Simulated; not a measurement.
# Timings for PtCd2O4: PBEsol and r²SCAN

The system is a crystal of composition PtCd2O4. A relaxation of cell and atoms at the r²SCAN+rVV10 level (7 atoms, 4×8×4 k mesh) needed 25 s, on 4 threads of an AMD EPYC 9R45 (Zen 5). Every run below took under a minute.

Starting cell: 7 atoms, space group Cmmm, edges of 5.715, 3.166 and 5.716 Å, angles of 90°, 108.2° and 90°, 14.03 Å³ per atom. Relaxation of cell and atoms, computed with an electronic-structure code. Settings: plane waves to 500 eV with PAW; a 4×8×4 k mesh; no spin polarisation. r²SCAN+rVV10 took 25 s on 4 threads of an AMD EPYC 9R45 (Zen 5). Result: relaxed volume 13.93 Å³/atom, gap 0.95 eV.

Starting cell: 7 atoms, space group Pm, edges of 5.092, 3.024 and 5.459 Å, angles of 90°, 90.3° and 90°, 12.01 Å³ per atom. Relaxation of cell and atoms, run with an electronic-structure code. Settings: plane waves to 420 eV with PAW; a 4×8×4 k mesh; no spin polarisation. PBEsol took 57 s on 4 threads of an AMD EPYC 9R45 (Zen 5). Result: relaxed volume 14.03 Å³/atom, gap 0.30 eV.

The r²SCAN+rVV10 run was launched with `dft run input.yaml --threads 4 --pin off --max-ram 4608MiB --backend cpu --events-out ev --progress --plain --runs-dir out`.

Times are wall-clock times, each measured once on a shared host, where other jobs can slow it. The times of the program are those of a development build of December 2026. Gaps are read on the k mesh, which can miss the band edges. The results hold for the settings shown, and need not be converged.
